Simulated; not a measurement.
# C4B at 3 levels of theory: results, times and hardware

C4B has 5 atoms, and is taken here with a charge of −1 and with spin multiplicity 3, which need not be its ground state. A run at the PBE0-D4/def2-TZVPD level (185 basis functions) needed 11 s, on 4 threads of an Intel Xeon Platinum 8259CL (Cascade Lake).

Neighbour distances: C–C 1.28 to 1.30 Å, B–C 1.38 Å. Single points, computed with an electronic-structure code. Settings: def2-TZVPD (185 functions); unrestricted; no search from other starts. Each one ran with 4 threads of an Intel Xeon Platinum 8259CL (Cascade Lake).
- PBE-D4 (started from an earlier run): 6.0 s; energy −176.87103 hartree
- r²SCAN-D4 (started from an earlier run): 12 s; energy −176.99782 hartree
- PBE0-D4: 11 s; energy −176.86789 hartree

No ratio to PBE-D4 is drawn for r²SCAN-D4 or PBE0-D4, because of different settings or a start from an earlier run. The highest filled level lies above zero in at least one run, where the extra charge is then held only by the finite basis.

The PBE0-D4 run was launched with `dft run in.yaml --threads 4 --pin off --events-out ev --progress --plain --max-ram 3916MiB`.

Each time is the wall time of a single run on a host shared with other jobs, which makes it rough. The program was a development build of December 2026, and later builds may differ in speed. The results hold for the settings shown, and need not be converged.
